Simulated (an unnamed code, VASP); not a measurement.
# The cost of calculations on Sr2SeS

The system is a crystal of composition Sr2SeS. A relaxation of cell and atoms at the r²SCAN+rVV10 level (4 atoms, 6×6×4 k mesh) took 22 min in VASP, with 1 MPI rank on an AMD EPYC (Zen 5).

Starting cell: 4 atoms, space group P-6m2, edges of 5.137, 5.137 and 6.033 Å, angles of 90°, 90° and 120°, 34.47 Å³ per atom. Relaxation of cell and atoms, run with VASP 6.6.1. Settings: plane waves to 550 eV with PAW (S, Se, Sr_sv); a 6×6×4 k mesh; no spin polarisation. r²SCAN+rVV10 took 22 min with 1 MPI rank on an AMD EPYC (Zen 5). Result: relaxed volume 35.30 Å³/atom, gap 2.89 eV.

The time of r²SCAN+rVV10 includes a first relaxation with PBE, which took 6.0 min.

Starting cell: 8 atoms, space group P1, edges of 5.047, 10.204 and 6.033 Å, angles of 89.6°, 88.5° and 118.7°, 34.03 Å³ per atom. Relaxation of cell and atoms, run with the unnamed code. Settings: plane waves to 420 eV with PAW; a 4×4×4 k mesh; no spin polarisation; PBEsol. Result: relaxed volume 34.43 Å³/atom, gap 2.48 eV.

Each step of the r²SCAN+rVV10 run was launched with `mpirun -np 1 vasp_std > vasp.out`.

Times are wall-clock times, each measured once on a host shared with other jobs, which makes it rough. Gaps are read on the k mesh, which can miss the band edges. Results belong to these settings; their convergence is not shown here.
